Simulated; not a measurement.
How long does r²SCAN take for Be7O7?

Be7O7 has 14 atoms, and is taken here as neutral and with spin multiplicity 1. A geometry optimisation at the r²SCAN-D4/def2-SVP level (161 basis functions) took 62 s, on 4 threads of an Arm Neoverse V1. Every run below took under five minutes.

Neighbour distances at the start: Be–O 1.40 to 1.71 Å, Be–Be 2.06 to 2.37 Å. Geometry optimisations, computed with an electronic-structure code. Settings: def2-SVP (161 functions); no search from other starts. Hardware for each run: 4 threads of an Arm Neoverse V1.

Method     Energy (hartree)  HOMO–LUMO gap (eV)  Dipole (D)  Wall time
PBE-D4     −629.40346        3.85                4.68        41 s
r²SCAN-D4  −629.83715        4.65                4.97        62 s

No cost ratio is given, because of possibly different numbers of steps.

The r²SCAN-D4 run was launched with:
    dft run in.yaml --threads 4 --pin off --events-out ev --progress --plain --max-ram 4787MiB

Times are wall-clock times, each measured once on a shared host, where other jobs can slow it. The times of the program are those of a development build of December 2026. Results belong to these settings; their convergence is not shown here.
